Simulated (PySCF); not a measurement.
# Timings for C8H9FO: mPW1PW91 and PBE0

C8H9FO (SMILES CCc1cccc(O)c1F) has 19 atoms, and is taken here as neutral and with spin multiplicity 1. An NMR calculation at the PBE0/pcSseg-1 level (215 basis functions) took 39 s in PySCF, on 1 thread of an Arm Neoverse V2.

Neighbour distances include: C–F 1.35 Å, C–O 1.35 Å, C–C 1.39 to 1.53 Å, O–H 0.97 Å. NMR calculations, computed with PySCF 2.14.0 (with in-house routines). Settings: pcSseg-1 (215 functions); density fitting. Hardware for each run: 1 thread of an Arm Neoverse V2.
- PBE0 (also field gradients): 39 s; mean C shielding 76.8 ppm, mean H shielding 27.47 ppm, HOMO–LUMO gap 6.34 eV
- mPW1PW91: 37 s; mean C shielding 75.9 ppm, mean H shielding 27.52 ppm, HOMO–LUMO gap 6.35 eV

No ratio is drawn from the two times, since the runs differ in settings.

Times are wall-clock times, each measured once on a shared host, where other jobs can slow it. Results belong to these settings; their convergence is not shown here.
